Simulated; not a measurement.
# Timings for AgSnSiH4: HF and r²SCAN

AgSnSiH4 has 7 atoms, and is taken here as neutral and with spin multiplicity 2. A run at the r²SCAN-D4/def2-SVP level (95 basis functions) finished in 3.3 s, on 2 threads of an Intel Xeon at 2.7 GHz. Every run below took under a minute.

Neighbour distances: Sn–Si 2.56 Å, Ag–Si 2.46 Å, Sn–H 1.80 Å, Ag–H 1.52 to 1.55 Å. Single points, run with an electronic-structure code. Settings: unrestricted. Each run used 2 threads of an Intel Xeon at 2.7 GHz.

| Method | Basis | Energy (hartree) | Wall time | Notes |
| --- | --- | --- | --- | --- |
| r²SCAN-D4 | def2-SVP (95 functions) | −653.00408 | 3.3 s | no search from other starts; core potential |
| HF | STO-3G (67 functions) | −11397.68250 | 22 s |  |

No cost ratio is given, since the runs differ in settings. ⟨S²⟩ of the unrestricted determinant reaches 0.98, against 0.75 for a pure spin state.

The r²SCAN-D4/def2-SVP run was launched with `dft run input.yaml --threads 2 --pin off --max-ram 4350MiB --events-out events.jsonl --progress --plain --runs-dir runs`.

Each time is the wall time of a single run on a host shared with other jobs, which makes it rough. The program was a development build of December 2026, and later builds may differ in speed. Unless noted, its times include a search for a lower state from other starts. The results hold for the settings shown, and need not be converged.
